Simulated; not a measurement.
# The cost of calculations on CBrFSi

CBrFSi (SMILES [C+]#[Si-](F)Br) has 4 atoms, and is taken here as neutral and with spin multiplicity 1. A run at the r²SCAN-D4/def2-SVP level (78 basis functions) finished in 0.86 s, on 1 thread of an Intel Xeon 6975P-C (Granite Rapids). Every run below took under ten seconds.

Neighbour distances: Si–Br 2.21 Å, Si–F 1.60 Å, Si–C 1.76 Å. Single points, run with an electronic-structure code. Each run used 1 thread of an Intel Xeon 6975P-C (Granite Rapids).
- r²SCAN-D4 (def2-SVP, 78 functions; no search from other starts): 0.86 s; energy −3000.84516 hartree
- HF (STO-3G, 37 functions): 0.16 s; energy −2965.50395 hartree

No ratio is drawn from the two times, since the runs differ in settings.

The r²SCAN-D4/def2-SVP run was launched with `dft run input.yaml --threads 1 --pin off --max-ram 2610MiB --events-out events.jsonl --progress --plain --runs-dir runs`.

Times are wall-clock times, each measured once on a shared host, where other jobs can slow it. The times of the program are those of a development build of December 2026. Unless noted, its times include a search for a lower state from other starts. Results belong to these settings; their convergence is not shown here.
